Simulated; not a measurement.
# How long does CCSD(T) take for CHAlFSi?

CHAlFSi (SMILES [F][Al]1[CH]=[Si]1) has 5 atoms, and is taken here as neutral and with spin multiplicity 2. A run at the CCSD(T)/def2-SVP level (69 basis functions) took 7.5 s, on 1 thread of an Intel Xeon Platinum 8375C (Ice Lake). Every run below took under a minute.

Neighbour distances include: Al–Si 2.35 Å, Al–F 1.66 Å, Si–C 1.77 Å, Al–C 1.89 Å. Single points, computed with an electronic-structure code. Settings: unrestricted. Hardware for each run: 1 thread of an Intel Xeon Platinum 8375C (Ice Lake).

| Method | Basis | Energy (hartree) | Correlation energy (hartree) | Dipole (D) | Wall time | Notes |
| --- | --- | --- | --- | --- | --- | --- |
| PBE0 | def2-TZVPD (172 functions) | −670.15665 | – | 0.77 | 11 s | also forces |
| MP2 | def2-TZVPP (160 functions) | −669.36848 | −0.56895 | – | 15 s | 12 frozen orbitals |
| CCSD(T) | def2-SVP (69 functions) | −668.92680 | −0.48889 | – | 7.5 s | 12 frozen orbitals |

No ratio to PBE0/def2-TZVPD is drawn for MP2/def2-TZVPP or CCSD(T)/def2-SVP, since the runs differ in settings.

Another geometry was used too. Neighbour distances include: Al–Si 2.44 Å, Al–F 1.68 Å, Si–C 1.79 Å, Al–C 1.99 Å. Single point, computed with an electronic-structure code. Settings: def2-SVP (69 functions); unrestricted; no search from other starts. r²SCAN-D4 took 2.6 s on 1 thread of an Intel Xeon Platinum 8375C (Ice Lake). Result: energy −670.05769 hartree.

The CCSD(T)/def2-SVP run was launched with `dft run input.yaml --threads 1 --pin off --max-ram 2610MiB --events-out events.jsonl --progress --plain --runs-dir runs`.

Each time is the wall time of a single run on a host shared with other jobs, which makes it rough. The times of the program are those of a development build of December 2026. Unless noted, its times include a search for a lower state from other starts. Results belong to these settings; their convergence is not shown here.
